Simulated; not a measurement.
# Ti2P2 at 8 levels of theory: results, times and hardware

Ti2P2 has 4 atoms, and is taken here as neutral and with spin multiplicity 1. A run at the RPA@PBE/def2-TZVP level (164 basis functions) took 14 s, on 4 threads of an Arm Neoverse V2, building on an earlier run. Every run below took under a minute.

Neighbour distances: Ti–Ti 2.44 Å, Ti–P 2.27 Å. Single points, run with an electronic-structure code. Settings: no search from other starts. Each one ran with 4 threads of an Arm Neoverse V2.

| Method | Basis | Energy (hartree) | Correlation energy (hartree) | HOMO–LUMO gap (eV) | Wall time | Notes |
| --- | --- | --- | --- | --- | --- | --- |
| PBE-D4 | def2-TZVP (164 functions) | −2380.91038 | – | 0.24 | 2.0 s | started from an earlier run |
| revPBE-D4 | def2-TZVP (164 functions) | −2381.34267 | – | 0.28 | 2.0 s | started from an earlier run |
| r²SCAN-D4 | def2-TZVP (164 functions) | −2381.51699 | – | 0.51 | 4.8 s | started from an earlier run |
| HF | 6-31G (80 functions) | −2377.90322 | – | 6.80 | 1.4 s |  |
| B3LYP-D4 | 6-31G (80 functions) | −2381.45134 | – | 1.81 | 1.6 s |  |
| PBE0-D4 | def2-TZVP (164 functions) | −2380.94260 | – | 2.18 | 3.3 s | started from an earlier run |
| MP2 | def2-TZVP (164 functions) | −2379.25078 | −1.11060 | – | 13 s | 20 frozen orbitals; started from an earlier run |
| RPA@PBE | def2-TZVP (164 functions) | −2379.70233 | −1.70674 | – | 14 s | 20 frozen orbitals; started from an earlier run |

On like hardware and at like settings, B3LYP-D4/6-31G took about 1.1 times as long as HF/6-31G. No ratio to HF/6-31G is drawn for PBE0-D4/def2-TZVP, MP2/def2-TZVP or RPA@PBE/def2-TZVP, since the runs differ in settings.

The RPA@PBE/def2-TZVP run was launched with `dft run in.yaml --threads 4 --pin off --events-out ev --progress --plain --max-ram 4787MiB`.

Times are wall-clock times, each measured once on a shared host, where other jobs can slow it. The times of the program are those of a development build of December 2026. Results belong to these settings; their convergence is not shown here.
